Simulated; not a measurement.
# The cost of calculations on ReB2

The system is a crystal of composition ReB2. A run at the B3LYP level (6 atoms, 8×8×4 k mesh) needed 55 s, on 4 threads of an Arm Neoverse N1.

Starting cell: 6 atoms, space group P6_3/mmc, edges of 2.910, 2.910 and 7.497 Å, angles of 90°, 90° and 120°, 9.16 Å³ per atom. Relaxations of cell and atoms, run with an electronic-structure code. Settings: a 15×15×6 k mesh; no spin polarisation. Each run used 2 threads of an Arm Neoverse V2.
- LDA (plane waves to 420 eV with PAW): 25 s; relaxed volume 8.83 Å³/atom, no gap
- PBE-D3(BJ) (plane waves to 420 eV with PAW): 22 s; relaxed volume 8.98 Å³/atom, no gap
- r²SCAN (plane waves to 500 eV with PAW): 36 s; relaxed volume 9.07 Å³/atom, no gap

No ratio to PBE-D3(BJ) is drawn for r²SCAN, since the runs differ in settings.

Another cell: 6 atoms, space group P6_3/mmc, edges of 2.900, 2.900 and 7.476 Å, angles of 90°, 90° and 120°, 9.08 Å³ per atom. Single points with forces, stress and populations, computed with an electronic-structure code. Settings: plane waves to 420 eV with PAW; an 8×8×4 k mesh; no spin polarisation. Each run used 4 threads of an Arm Neoverse N1.
- PBE (also fields on a grid): 1.6 s; no gap, pressure 3.2 GPa, largest force 0.021 eV/Å
- B3LYP (also DOS): 55 s; no gap, pressure 4.8 GPa, largest force 0.042 eV/Å

No cost ratio is given, since the runs differ in settings.

The B3LYP run was launched with `dft run input.yaml --threads 4 --pin off --max-ram 8192MiB --backend cpu --events-out ev --progress --plain --runs-dir out`.

Times are wall-clock times, each measured once on a host shared with other jobs, which makes it rough. The program was a development build of December 2026, and later builds may differ in speed. Results belong to these settings; their convergence is not shown here.
